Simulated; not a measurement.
# How long does B3LYP take for GaH5SO?

GaH5SO has 8 atoms, and is taken here as neutral and with spin multiplicity 1. A geometry optimisation at the B3LYP/def2-SVP level (89 basis functions) needed 21 s, on 2 threads of an Arm Neoverse V1. Every run below took under a minute.

Neighbour distances at the start: Ga–O 1.80 Å, Ga–H 1.56 to 1.57 Å, S–H 1.35 to 1.38 Å, O–H 0.97 Å. No bond of normal length joins GaH3O and H2S, which come within 2.21 Å. Geometry optimisation, run with an electronic-structure code. Settings: def2-SVP (89 functions). B3LYP took 21 s on 2 threads of an Arm Neoverse V1. Result: energy −2400.93003 hartree, dipole 1.78 D.

Neighbour distances at the start: Ga–O 1.81 Å, Ga–H 1.57 to 1.58 Å, S–H 1.36 to 1.39 Å, O–H 0.98 Å. No bond of normal length joins GaH3O and H2S, which come within 2.21 Å. Geometry optimisation, run with an electronic-structure code. Settings: def2-SVP (89 functions). PBE took 23 s on 2 threads of an Intel Xeon 6975P-C (Granite Rapids). Result: energy −2400.32776 hartree, dipole 2.57 D.

The B3LYP run was launched with `dft run input.yaml --threads 2 --pin off --max-ram 3072MiB --backend cpu --events-out ev --progress --plain --runs-dir out`.

Each time is the wall time of a single run on a shared host, where other jobs can slow it. The program was a development build of December 2026, and later builds may differ in speed. Unless noted, its times include a search for a lower state from other starts. Results belong to these settings; their convergence is not shown here.
